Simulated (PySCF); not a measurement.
# What LDA and PBE0 cost for C4H8O3S

C4H8O3S (SMILES CC1CCS(=O)(=O)O1) has 16 atoms, and is taken here as neutral and with spin multiplicity 1. A TDDFT calculation at the PBE0/def2-SVPD level (240 basis functions) finished in 49 s in PySCF, on 1 thread of an Intel Xeon Platinum 8488C (Sapphire Rapids).

Neighbour distances include: S–O 1.42 to 1.62 Å, C–S 1.83 Å, C–O 1.42 Å, C–C 1.51 to 1.54 Å. TDDFT calculations with polarisability, computed with PySCF 2.14.0 (with in-house routines). Settings: density fitting. Each one ran with 1 thread of an Intel Xeon Platinum 8488C (Sapphire Rapids).
- LDA (6-31G*, 132 functions; 6 singlets): 19 s; lowest singlet excitation 7.25 eV, HOMO–LUMO gap 7.07 eV
- PBE0 (def2-SVPD, 240 functions; 6 singlets and 2 triplets): 49 s; lowest singlet excitation 7.68 eV, HOMO–LUMO gap 8.72 eV

No cost ratio is given, since the runs differ in settings.

Each time is the wall time of a single run on a shared host, where other jobs can slow it. Results belong to these settings; their convergence is not shown here.
